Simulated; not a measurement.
# The cost of calculations on C2H4AlO

C2H4AlO (SMILES C=C[O][AlH+]) has 8 atoms, and is taken here with a charge of +1 and with spin multiplicity 1. A run at the r²SCAN-D4/def2-SVP level (80 basis functions) finished in 2.3 s, on 2 threads of an Intel Xeon at 2.5 GHz (Skylake/Cascade Lake). Every run below took under ten seconds.

Neighbour distances include: Al–O 1.61 Å, C–O 1.42 Å, C–C 1.31 Å, Al–H 1.51 Å. Single points, computed with an electronic-structure code. Each run used 2 threads of an Intel Xeon at 2.5 GHz (Skylake/Cascade Lake).
- r²SCAN-D4 (def2-SVP, 80 functions; no search from other starts): 2.3 s; energy −395.66961 hartree, HOMO–LUMO gap 3.15 eV
- HF (STO-3G, 28 functions): 0.29 s; energy −389.80353 hartree

No ratio is drawn from the two times, since the runs differ in settings.

The r²SCAN-D4/def2-SVP run was launched with `dft run input.yaml --threads 2 --pin off --max-ram 4350MiB --events-out events.jsonl --progress --plain --runs-dir runs`.

Times are wall-clock times, each measured once on a shared host, where other jobs can slow it. The program was a development build of December 2026, and later builds may differ in speed. Unless noted, its times include a search for a lower state from other starts. The results hold for the settings shown, and need not be converged.
